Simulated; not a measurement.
# What PBE and r²SCAN cost for Ta6N8O

The system is a supercell of composition Ta6N8O. A run at the r²SCAN level (15 atoms, 4×4×4 k mesh) needed 11 s, on 8 threads of an Intel Xeon Platinum 8488C (Sapphire Rapids).

Cell: 15 atoms, edges of 6.245 Å, angles of 60°, 11.48 Å³ per atom. Single points with forces, run with an electronic-structure code. Settings: no spin polarisation. Each run used 8 threads of an Intel Xeon Platinum 8488C (Sapphire Rapids).
- PBE (plane waves to 420 eV with PAW (an earlier set); 7×7×7 mesh): 30 s; no gap, largest force 0.089 eV/Å
- PBEsol (plane waves to 420 eV with PAW (an earlier set); 4×4×4 mesh): 6.8 s; no gap, largest force 0.280 eV/Å
- r²SCAN (plane waves to 500 eV with PAW (an earlier set); 4×4×4 mesh): 11 s; no gap, largest force 0.411 eV/Å

No ratio to PBE is drawn for r²SCAN, since the runs differ in settings.

The r²SCAN run was launched with `dft run input.yaml --threads 8 --pin off --max-ram 19783MiB --backend cpu --events-out ev --progress --plain --runs-dir out`.

Times are wall-clock times, each measured once on a shared host, where other jobs can slow it. The times of the program are those of a development build of December 2026. Results belong to these settings; their convergence is not shown here.
